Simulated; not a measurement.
# The cost of calculations on La3Tl

The system is a crystal of composition La3Tl. A relaxation of cell and atoms at the r²SCAN level (4 atoms, 10×10×10 k mesh) took 2.3 min, on 1 thread of an Intel Xeon 6975P-C (Granite Rapids).

Starting cell: 4 atoms, space group Pm-3m, edges of 5.090 Å, angles of 90°, 32.98 Å³ per atom. Relaxations of cell and atoms, computed with an electronic-structure code. Further output: populations. Settings: a 10×10×10 k mesh; spin-polarised.
- PBE (plane waves to 420 eV with PAW): 1.8 min on 1 thread of an Arm Neoverse V1; relaxed volume 32.81 Å³/atom, no gap, net moment 0.00 μB
- r²SCAN (plane waves to 500 eV with PAW): 2.3 min on 1 thread of an Intel Xeon 6975P-C (Granite Rapids); relaxed volume 32.77 Å³/atom, no gap, net moment 1.17 μB

No ratio is drawn from the two times, since the runs differ in hardware and settings.

The r²SCAN run was launched with `dft run input.yaml --threads 1 --pin off --max-ram 2560MiB --backend cpu --events-out ev --progress --plain --runs-dir out`.

Times are wall-clock times, each measured once on a host shared with other jobs, which makes it rough. The program was a development build of December 2026, and later builds may differ in speed. With spin, its times can include a search for a lower state. Some runs may not have reached the lowest state. Results belong to these settings; their convergence is not shown here.
